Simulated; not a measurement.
The cost of calculations on BeCu2GeTe4

The system is a crystal of composition BeCu2GeTe4. A run at the r²SCAN level (8 atoms, 6×6×6 k mesh) finished in 75 s, on 2 threads of an Arm Neoverse V2. Every run below took under five minutes.

Cell: 8 atoms, space group I-4, edges of 7.184 Å, angles of 131.3°, 131.3° and 71.4°, 25.62 Å³ per atom. Single points with forces, stress and bands on a path, computed with an electronic-structure code. Settings: a 6×6×6 k mesh; no spin polarisation. Hardware for each run: 2 threads of an Arm Neoverse V2.

Method  Basis        Gap (eV)  Pressure (GPa)  Largest force (eV/Å)  Wall time
PBE     PAW, 420 eV  none      1.4             0.189                 36 s
r²SCAN  PAW, 500 eV  0.17      0.0             0.001                 75 s

No cost ratio is given, since the runs differ in settings.

Starting cell: 8 atoms, space group I-4, edges of 7.129 Å, angles of 131.3°, 131.3° and 71.3°, 24.99 Å³ per atom. Relaxation of cell and atoms, run with an electronic-structure code. Further output: fields on a grid. Settings: plane waves to 500 eV with PAW; a 6×6×6 k mesh; no spin polarisation. r²SCAN+rVV10 took 2.6 min on 4 threads of an Arm Neoverse V1. Result: relaxed volume 25.23 Å³/atom, gap 0.18 eV.

The r²SCAN run was launched with:
    dft run input.yaml --threads 2 --pin off --max-ram 3686MiB --backend cpu --events-out ev --progress --plain --runs-dir out

Times are wall-clock times, each measured once on a shared host, where other jobs can slow it. The program was a development build of December 2026, and later builds may differ in speed. Gaps are read on the k mesh, which can miss the band edges. Results belong to these settings; their convergence is not shown here.
